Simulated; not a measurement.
Timings for C4H13BO: HF and r²SCAN

C4H13BO (SMILES [BH3-][OH+]C(C)CC) has 19 atoms, and is taken here as neutral and with spin multiplicity 1. A run at the r²SCAN-D4/def2-SVP level (149 basis functions) needed 3.6 s, on 2 threads of an Arm Neoverse V1.

Neighbour distances include: C–O 1.44 Å, B–O 1.66 Å, C–C 1.52 to 1.53 Å, O–H 0.96 Å. Single points, computed with an electronic-structure code. Each one ran with 2 threads of an Arm Neoverse V1.

Method     Basis                     Energy (hartree)  HOMO–LUMO gap (eV)  Wall time  Notes
r²SCAN-D4  def2-SVP (149 functions)  −259.94683        7.09                3.6 s      no search from other starts
HF         STO-3G (43 functions)     −255.42546        –                   0.83 s

No cost ratio is given, since the runs differ in settings.

The r²SCAN-D4/def2-SVP run was launched with:
    dft run input.yaml --threads 2 --pin off --max-ram 6090MiB --events-out events.jsonl --progress --plain --runs-dir runs

Each time is the wall time of a single run on a shared host, where other jobs can slow it. The times of the program are those of a development build of December 2026. Unless noted, its times include a search for a lower state from other starts. The results hold for the settings shown, and need not be converged.
